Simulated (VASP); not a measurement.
# Timings for NaAl8: LDA and r²SCAN

The system is a slab of composition NaAl8. A run at the r²SCAN level (9 atoms, 7×7×1 k mesh) finished in 12 min in VASP, with 1 MPI rank on an Intel Xeon (Emerald Rapids).

Cell: 9 atoms, edges of 3.992, 3.992 and 24.988 Å, angles of 90°. Single point with forces and stress, run with VASP 6.6.1. Settings: plane waves to 440 eV with PAW (Al, Na_pv); a 7×7×1 k mesh; no spin polarisation. r²SCAN took 12 min with 1 MPI rank on an Intel Xeon (Emerald Rapids). Result: no gap, largest force 0.093 eV/Å.

The time of r²SCAN includes a first step with PBE, which took 2.8 min.

Another structure of this composition: 9 atoms, edges of 3.984, 3.984 and 24.975 Å, angles of 90°. Single point with forces, stress and fields on a grid, run with VASP 6.6.1. Settings: plane waves to 400 eV with PAW (Al, Na_pv); a 7×7×1 k mesh; no spin polarisation. LDA took 5.1 min with 1 MPI rank on an Intel Xeon Platinum 8481C (Sapphire Rapids). Result: no gap, largest force 0.122 eV/Å.

Each step of the r²SCAN run was launched with `mpirun -np 1 vasp_std > vasp.out`.

Times are wall-clock times, each measured once on a host shared with other jobs, which makes it rough. The results hold for the settings shown, and need not be converged.
